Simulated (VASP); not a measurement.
# The cost of calculations on LiGaI2

The system is a crystal of composition LiGaI2. A run at the r²SCAN level (4 atoms, 6×6×6 k mesh) took 31 min in VASP, with 1 MPI rank on a virtual AMD Turin.

Cell: 4 atoms, space group R-3m, edges of 7.924 Å, angles of 32.6°, 32.12 Å³ per atom. Single points with forces and stress, computed with VASP 6.6.1. Settings: plane waves to 520 eV with PAW (Ga_d, I, Li_sv); a 6×6×6 k mesh; no spin polarisation. Each run used 1 MPI rank on a virtual AMD Turin.

| Method | Gap (eV) | Largest force (eV/Å) | Wall time | Notes |
| --- | --- | --- | --- | --- |
| LDA | 1.94 | 0.087 | 6.0 min | also fields on a grid |
| PBE | 2.06 | 0.000 | 5.5 min |  |
| r²SCAN | 2.37 | 0.030 | 31 min |  |

No ratio to PBE is drawn for r²SCAN, because of possibly different loads on the hosts. From PBE to r²SCAN the gap goes from 2.06 to 2.37 eV. The time of r²SCAN includes a first step with PBE, which took 5.2 min. A busy host probably lengthened the runs of LDA, PBE and r²SCAN.

Each step of the r²SCAN run was launched with `mpirun -np 1 vasp_std > vasp.out`.

Each time is the wall time of a single run on a shared host, where other jobs can slow it. Gaps are read on the k mesh, which can miss the band edges. The results hold for the settings shown, and need not be converged.
